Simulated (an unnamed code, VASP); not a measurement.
# How long does HSE06 take for Ca2Mg2O4?

The system is an interface cell of composition Ca2Mg2O4. A run at the HSE06 level (8 atoms, 4×4×1 k mesh) finished in 4.1 s in the unnamed code, on one NVIDIA GB300 GPU and 8 threads of an Arm Neoverse V2.

Cell: 8 atoms, edges of 3.371, 3.371 and 8.733 Å, angles of 90°. Single points with forces, populations and analysis of states, run with the unnamed code. Settings: a 4×4×1 k mesh; no spin polarisation. Each run used one NVIDIA GB300 GPU and 8 threads of an Arm Neoverse V2.
- r²SCAN (plane waves to 500 eV with PAW): 2.1 s; gap 4.42 eV, largest force 0.134 eV/Å
- HSE06 (plane waves to 420 eV with PAW): 4.1 s; gap 5.19 eV, largest force 0.126 eV/Å

No ratio is drawn from the two times, since the runs differ in settings.

The cell is the same as above. Single points with forces and stress, run with VASP 6.6.1. Settings: no spin polarisation. Each run used 1 MPI rank on an Intel Xeon.
- PBEsol (plane waves to 520 eV with PAW (Ca_sv, Mg, O); 6×6×2 mesh): gap 3.55 eV, largest force 0.051 eV/Å
- r²SCAN (plane waves to 580 eV with PAW (Ca_sv, Mg, O); 4×4×1 mesh): gap 4.39 eV, largest force 0.236 eV/Å
- HSE06 (plane waves to 520 eV with PAW (Ca_sv, Mg, O); 4×4×1 mesh): gap 5.15 eV, largest force 0.173 eV/Å

r²SCAN and HSE06 include a first step with PBE.

The HSE06 (unnamed code) run was launched with `dft run in.yaml --threads 8 --pin off --max-ram 118750MiB --runs-dir r --events-out ev --progress --plain --backend cuda --devices 0,`.

Each time is the wall time of a single run on a host shared with other jobs, which makes it rough. Other jobs may have used the GPU too. The unnamed code was a development build of December 2026, and later builds may differ in speed. Gaps lie between the cell's highest filled and lowest empty level on the k mesh. The 4×4×1 mesh is coarse, and a denser one would cost more. The results hold for the settings shown, and need not be converged.
